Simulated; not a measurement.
# What PBE and HSE06 cost for TaSi22O48

The system is a supercell of composition TaSi22O48 with a charge of −3 per cell. A run at the HSE06 level (71 atoms, 1×1×1 k mesh) needed 11 s, on one NVIDIA H100 GPU and 5 threads of an AMD EPYC 7R13 (Zen 3). Every run below took under a minute.

Cell: 71 atoms, edges of 10.042, 10.042 and 11.019 Å, angles of 90°, 90° and 120°, 13.55 Å³ per atom. Single points with forces, computed with an electronic-structure code. Settings: no spin polarisation. Each run used one NVIDIA H100 GPU and 5 threads of an AMD EPYC 7R13 (Zen 3).

| Method | Basis | k mesh | Gap (eV) | Largest force (eV/Å) | Wall time |
| --- | --- | --- | --- | --- | --- |
| PBE | PAW (an earlier set), 420 eV | 1×1×1 shifted | 3.31 | 0.052 | 2.3 s |
| r²SCAN | PAW (an earlier set), 500 eV | 1×1×1 | 3.71 | 0.604 | 3.4 s |
| HSE06 | PAW (an earlier set), 420 eV | 1×1×1 | 4.85 | 1.114 | 11 s |

No ratio to PBE is drawn for r²SCAN or HSE06, since the runs differ in settings.

Times are wall-clock times, each measured once on a host shared with other jobs, which makes it rough. Other jobs may have used the GPU too. The times of the program are those of a development build of December 2026. Gaps lie between the cell's highest filled and lowest empty level on the k mesh. The 1×1×1 mesh is coarse, and a denser one would cost more. Results belong to these settings; their convergence is not shown here.
